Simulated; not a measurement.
# Timings for LiNH2: PBE and r²SCAN

The system is a crystal of composition LiNH2. A run at the r²SCAN level (16 atoms, 7×8×4 k mesh) finished in 43 s, on 1 thread of an Intel Xeon Platinum 8488C (Sapphire Rapids). Every run below took under a minute.

Cell: 16 atoms, space group P2_1/c, edges of 3.757, 3.661 and 8.598 Å, angles of 90°, 90.5° and 90°, 7.39 Å³ per atom. Single points with forces, stress, populations and field gradients, computed with an electronic-structure code. Settings: a 7×8×4 k mesh; no spin polarisation. Each run used 1 thread of an Intel Xeon Platinum 8488C (Sapphire Rapids).

| Method | Basis | Gap (eV) | Pressure (GPa) | Largest force (eV/Å) | Wall time | Notes |
| --- | --- | --- | --- | --- | --- | --- |
| PBE | PAW, 420 eV | 3.28 | −0.6 | 0.219 | 28 s | also fields on a grid |
| r²SCAN | PAW, 500 eV | 3.79 | −2.9 | 0.528 | 43 s |  |

No cost ratio is given, since the runs differ in settings.

The r²SCAN run was launched with `dft run input.yaml --threads 1 --pin off --max-ram 2560MiB --backend cpu --events-out ev --progress --plain --runs-dir out`.

Times are wall-clock times, each measured once on a host shared with other jobs, which makes it rough. The program was a development build of December 2026, and later builds may differ in speed. Gaps are read on the k mesh, which can miss the band edges. The results hold for the settings shown, and need not be converged.
